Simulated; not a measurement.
# Timings for CHGeSi: PBE0 and CCSD(T)

CHGeSi has 4 atoms, and is taken here with a charge of −1 and with spin multiplicity 3, which need not be its ground state. A run at the CCSD(T)/def2-TZVPPD level (156 basis functions) finished in 89 s, on 2 threads of an Arm Neoverse V2.

Neighbour distances: Ge–C 1.95 Å, Si–C 1.76 Å, C–H 1.10 Å. Single points, computed with an electronic-structure code. Settings: unrestricted. Each run used 2 threads of an Arm Neoverse V2.
- PBE0 (def2-TZVPD, 143 functions; also forces): 4.8 s; energy −2404.72895 hartree
- CCSD(T) (def2-TZVPPD, 156 functions; 15 frozen orbitals): 89 s; energy −2403.22469 hartree, correlation energy −0.52637 hartree

No cost ratio is given, since the runs differ in settings. The highest filled level lies above zero in at least one run, where the extra charge is then held only by the finite basis. ⟨S²⟩ of the unrestricted determinant reaches 2.42, against 2.00 for a pure spin state.

The CCSD(T)/def2-TZVPPD run was launched with `dft run input.yaml --threads 2 --pin off --max-ram 4350MiB --events-out events.jsonl --progress --plain --runs-dir runs`.

Times are wall-clock times, each measured once on a shared host, where other jobs can slow it. The times of the program are those of a development build of December 2026. Unless noted, its times include a search for a lower state from other starts. Results belong to these settings; their convergence is not shown here.
